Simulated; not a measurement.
Mg2Al4O8: results and run times by method

Mg2Al4O8 has 14 atoms, and is taken here as neutral and with spin multiplicity 3, which need not be its ground state. A run at the B3LYP-D3(BJ)/def2-SVPD level (322 basis functions) finished in 7.9 min, on 6 threads of an Intel Xeon at 2.7 GHz.

Neighbour distances include: Al–Al 2.51 to 2.94 Å, Mg–Al 2.55 to 3.26 Å, Mg–Mg 2.99 Å, Al–O 1.71 to 2.00 Å. Single points, computed with an electronic-structure code. Each one ran with 6 threads of an Intel Xeon at 2.7 GHz.

Method        Basis                      Energy (hartree)  Wall time  Notes
PBE-D4        def2-SVP (220 functions)   −1970.09924       12 s       unrestricted; no search from other starts; started from an earlier run
r²SCAN-D4     def2-SVP (220 functions)   −1971.06134       21 s       unrestricted; no search from other starts; started from an earlier run
B3LYP-D3(BJ)  def2-SVPD (322 functions)  −1971.65011       7.9 min    restricted open-shell
PBE0-D4       def2-SVP (220 functions)   −1970.16620       19 s       unrestricted; no search from other starts

No ratio to PBE-D4/def2-SVP is drawn for r²SCAN-D4/def2-SVP, B3LYP-D3(BJ)/def2-SVPD or PBE0-D4/def2-SVP, because of different settings or a start from an earlier run.

The B3LYP-D3(BJ)/def2-SVPD run was launched with:
    dft run in.yaml --threads 6 --pin off --events-out ev --progress --plain --max-ram 7833MiB

Times are wall-clock times, each measured once on a shared host, where other jobs can slow it. The program was a development build of December 2026, and later builds may differ in speed. Unless noted, its times include a search for a lower state from other starts. Results belong to these settings; their convergence is not shown here.
